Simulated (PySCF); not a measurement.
# How long does PBE0 take for C4H9O3S?

C4H9O3S (SMILES CCCCS(=O)(=O)[O-]) has 17 atoms, and is taken here with a charge of −1 and with spin multiplicity 1. A TDDFT calculation at the PBE0/def2-SVPD level (248 basis functions) finished in 66 s in PySCF, on 1 thread of an Intel Xeon Platinum 8259CL (Cascade Lake).

Neighbour distances: S–O 1.46 Å, C–S 1.84 Å, C–C 1.51 to 1.53 Å, C–H 1.09 to 1.10 Å. TDDFT calculations with polarisability, computed with PySCF 2.14.0 (with in-house routines). Settings: def2-SVPD (248 functions); density fitting. Each one ran with 1 thread of an Intel Xeon Platinum 8259CL (Cascade Lake).

| Method | Lowest singlet excitation (eV) | HOMO–LUMO gap (eV) | Wall time | Notes |
| --- | --- | --- | --- | --- |
| PBE0 | 5.41 | 6.12 | 66 s | 6 singlets and 2 triplets; also fields on a grid |
| mPW1PW91 | 5.42 | 6.12 | 62 s | 3 singlets and 5 triplets |

No cost ratio is given, since the runs differ in settings.

Times are wall-clock times, each measured once on a host shared with other jobs, which makes it rough. The results hold for the settings shown, and need not be converged.
